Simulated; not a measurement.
Si2H3S: results and run times by method

Si2H3S (SMILES [SiH2]=[Si]=[SH+]) has 6 atoms, and is taken here with a charge of +1 and with spin multiplicity 1. A run at the r²SCAN-D4/def2-SVP level (69 basis functions) finished in 3.0 s, on 1 thread of an Intel Xeon at 2.5 GHz (Skylake/Cascade Lake).

Neighbour distances: Si–S 2.16 Å, Si–Si 2.31 Å, S–H 1.33 Å, Si–H 1.47 to 1.48 Å. Single points, computed with an electronic-structure code. Each run used 1 thread of an Intel Xeon at 2.5 GHz (Skylake/Cascade Lake).

Method     Basis                    Energy (hartree)  Wall time  Notes
r²SCAN-D4  def2-SVP (69 functions)  −978.24089        3.0 s      no search from other starts
HF         STO-3G (30 functions)    −965.89281        0.43 s

No cost ratio is given, since the runs differ in settings.

The r²SCAN-D4/def2-SVP run was launched with:
    dft run input.yaml --threads 1 --pin off --max-ram 2610MiB --events-out events.jsonl --progress --plain --runs-dir runs

Times are wall-clock times, each measured once on a host shared with other jobs, which makes it rough. The program was a development build of December 2026, and later builds may differ in speed. Unless noted, its times include a search for a lower state from other starts. Results belong to these settings; their convergence is not shown here.
